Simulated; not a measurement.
# The cost of calculations on CH3AlBrCl

CH3AlBrCl has 7 atoms, and is taken here as neutral and with spin multiplicity 1. A run at the r²SCAN-D4/def2-SVP level (97 basis functions) finished in 5.1 s, on 2 threads of an AMD EPYC (Zen 3).

Neighbour distances: Al–Br 2.32 Å, Al–Cl 2.12 Å, C–Cl 1.97 Å, C–H 1.08 Å. Single points, run with an electronic-structure code. Each one ran with 2 threads of an AMD EPYC (Zen 3).

| Method | Basis | Energy (hartree) | Wall time | Notes |
| --- | --- | --- | --- | --- |
| r²SCAN-D4 | def2-SVP (97 functions) | −3316.03410 | 5.1 s | no search from other starts |
| HF | STO-3G (44 functions) | −3277.34835 | 1.4 s |  |

No cost ratio is given, since the runs differ in settings.

The r²SCAN-D4/def2-SVP run was launched with `dft run input.yaml --threads 2 --pin off --max-ram 4350MiB --events-out events.jsonl --progress --plain --runs-dir runs`.

Times are wall-clock times, each measured once on a shared host, where other jobs can slow it. The times of the program are those of a development build of December 2026. Unless noted, its times include a search for a lower state from other starts. Results belong to these settings; their convergence is not shown here.
